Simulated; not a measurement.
# Timings for CH9BSi2: B3LYP5 and revPBE0

CH9BSi2 has 13 atoms, and is taken here with a charge of +1 and with spin multiplicity 2. A run at the revPBE0/aug-pcseg-2 level (399 basis functions) needed 4.7 min, on 4 threads of an Arm Neoverse V1. Every run below took under five minutes.

Neighbour distances include: Si–C 1.90 Å, B–Si 2.02 Å, B–C 1.53 Å, Si–H 1.48 to 1.49 Å. Single points, run with an electronic-structure code. Settings: unrestricted. Each run used 4 threads of an Arm Neoverse V1.

| Method | Basis | Energy (hartree) | Wall time | Notes |
| --- | --- | --- | --- | --- |
| B3LYP5 | cc-pVTZ-DK (254 functions) | −648.12196 | 13 s | also forces |
| revPBE0 | aug-pcseg-2 (399 functions) | −646.87983 | 4.7 min |  |

No ratio is drawn from the two times, since the runs differ in settings.

The revPBE0/aug-pcseg-2 run was launched with `dft run in.yaml --threads 4 --pin off --events-out ev --progress --plain --max-ram 10444MiB`.

Times are wall-clock times, each measured once on a host shared with other jobs, which makes it rough. The program was a development build of December 2026, and later builds may differ in speed. Unless noted, its times include a search for a lower state from other starts. Results belong to these settings; their convergence is not shown here.
